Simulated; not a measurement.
# Timings for C3H9OV: HF and r²SCAN

C3H9OV has 14 atoms, and is taken here as neutral and with spin multiplicity 3, which need not be its ground state. A run at the r²SCAN-D4/def2-SVP level (132 basis functions) needed 13 s, on 2 threads of an Intel Xeon at 2.5 GHz (Skylake/Cascade Lake).

Neighbour distances include: V–O 1.82 Å, V–C 2.15 Å, C–O 1.25 Å, C–C 1.50 Å. Single points, run with an electronic-structure code. Settings: unrestricted. Each run used 2 threads of an Intel Xeon at 2.5 GHz (Skylake/Cascade Lake).

| Method | Basis | Energy (hartree) | Wall time | Notes |
| --- | --- | --- | --- | --- |
| r²SCAN-D4 | def2-SVP (132 functions) | −1138.45036 | 13 s | no search from other starts |
| HF | STO-3G (47 functions) | −1124.34650 | 11 s |  |

No ratio is drawn from the two times, since the runs differ in settings.

The r²SCAN-D4/def2-SVP run was launched with `dft run input.yaml --threads 2 --pin off --max-ram 6090MiB --events-out events.jsonl --progress --plain --runs-dir runs`.

Each time is the wall time of a single run on a shared host, where other jobs can slow it. The times of the program are those of a development build of December 2026. Unless noted, its times include a search for a lower state from other starts. Results belong to these settings; their convergence is not shown here.
